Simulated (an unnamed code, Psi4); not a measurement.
# GaHCl2: results and run times by method

GaHCl2 (SMILES [Cl][GaH][Cl]) has 4 atoms, and is taken here as neutral and with spin multiplicity 3, which need not be its ground state. A run at the CCSD(T)/cc-pVDZ level (68 basis functions) took 49 s in the unnamed code, on 1 thread of an Arm Neoverse V2.

Neighbour distances: Ga–Cl 2.13 Å, Ga–H 1.54 Å. Single points, run with the unnamed code. Settings: cc-pVDZ (68 functions); unrestricted. Each run used 1 thread of an Arm Neoverse V2.

| Method | Energy (hartree) | Correlation energy (hartree) | Wall time | Notes |
| --- | --- | --- | --- | --- |
| PBE | −2845.06244 | – | 16 s |  |
| revPBE | −2845.42187 | – | 17 s |  |
| r²SCAN | −2845.65910 | – | 39 s |  |
| HF | −2842.68974 | – | 18 s |  |
| B3LYP | −2845.80053 | – | 33 s |  |
| HSE06 | −2845.15172 | – | 35 s |  |
| ωB97M-V | −2845.55672 | – | 2.1 min |  |
| PBE-QIDH | −2844.55540 | – | 29 s | 19 frozen orbitals |
| MP2 | −2843.01669 | −0.32696 | 23 s | 19 frozen orbitals |
| RPA@PBE0 | −2843.20280 | −0.55157 | 26 s | 19 frozen orbitals |
| CCSD(T) | −2843.07375 | −0.38402 | 49 s | 19 frozen orbitals |

No ratio to PBE is drawn for the higher levels, because of different settings or searches for a lower state. MP2 gives 85 % of the correlation energy of CCSD(T). The T1 diagnostic reaches 0.066, so coupled cluster is less dependable here than usual.

The geometry is the same as above. Single points, run with Psi4 1.11. Settings: unrestricted.

| Method | Basis | Energy (hartree) | Correlation energy (hartree) | Dipole (D) | Notes |
| --- | --- | --- | --- | --- | --- |
| B3LYP | 6-31G* (75 functions) | −2845.50639 | – | 1.25 | Cartesian functions; also forces |
| DSD-PBEP86 | cc-pVDZ (68 functions) | −2844.13752 | – | – | 19 frozen orbitals; density fitting for correlation |
| MP3 | cc-pVDZ (68 functions) | −2843.05129 | −0.37942 | – | 19 frozen orbitals |

No ratio to B3LYP/6-31G* is drawn for DSD-PBEP86/cc-pVDZ or MP3/cc-pVDZ, since the runs differ in hardware and settings.

The CCSD(T)/cc-pVDZ run was launched with `dft run job.yaml --threads 1 --pin off --max-ram 2610MiB --events-out events.jsonl --progress --plain --runs-dir runs`.

Each time is the wall time of a single run on a host shared with other jobs, which makes it rough. The times of the unnamed code are those of a development build of December 2026. Unless noted, its times include a search for a lower state from other starts. Results belong to these settings; their convergence is not shown here.
